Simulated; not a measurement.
# What r²SCAN and CCSD(T) cost for C2H8BClSi

C2H8BClSi (SMILES CB(Cl)C[SiH3]) has 13 atoms, and is taken here as neutral and with spin multiplicity 1. A run at the CCSD(T)/def2-SVP level (118 basis functions) took 13 s, on 2 threads of an Arm Neoverse V1.

Neighbour distances include: B–Cl 1.79 Å, Si–C 1.91 Å, B–C 1.56 to 1.57 Å, Si–H 1.49 Å. Single points, computed with an electronic-structure code. Hardware for each run: 2 threads of an Arm Neoverse V1.

| Method | Basis | Energy (hartree) | Correlation energy (hartree) | HOMO–LUMO gap (eV) | Dipole (D) | Wall time | Notes |
| --- | --- | --- | --- | --- | --- | --- | --- |
| PBE0 | def2-SVPD (175 functions) | −854.91989 | – | 7.35 | 1.76 | 6.9 s | also forces |
| MP2 | def2-TZVPP (289 functions) | −854.40628 | −0.76935 | – | – | 8.1 s | 13 frozen orbitals |
| CCSD(T) | def2-SVP (118 functions) | −853.96130 | −0.69492 | – | – | 13 s | 13 frozen orbitals |

No ratio to PBE0/def2-SVPD is drawn for MP2/def2-TZVPP or CCSD(T)/def2-SVP, since the runs differ in settings.

Another geometry was used too. Neighbour distances include: B–Cl 1.72 Å, Si–C 1.92 Å, B–C 1.56 to 1.58 Å, Si–H 1.46 to 1.47 Å. Single point, computed with an electronic-structure code. Settings: def2-SVP (118 functions); no search from other starts. r²SCAN-D4 took 2.5 s on 2 threads of an Arm Neoverse V1. Result: energy −855.19095 hartree.

The CCSD(T)/def2-SVP run was launched with `dft run input.yaml --threads 2 --pin off --max-ram 4350MiB --events-out events.jsonl --progress --plain --runs-dir runs`.

Each time is the wall time of a single run on a shared host, where other jobs can slow it. The program was a development build of December 2026, and later builds may differ in speed. Unless noted, its times include a search for a lower state from other starts. Results belong to these settings; their convergence is not shown here.
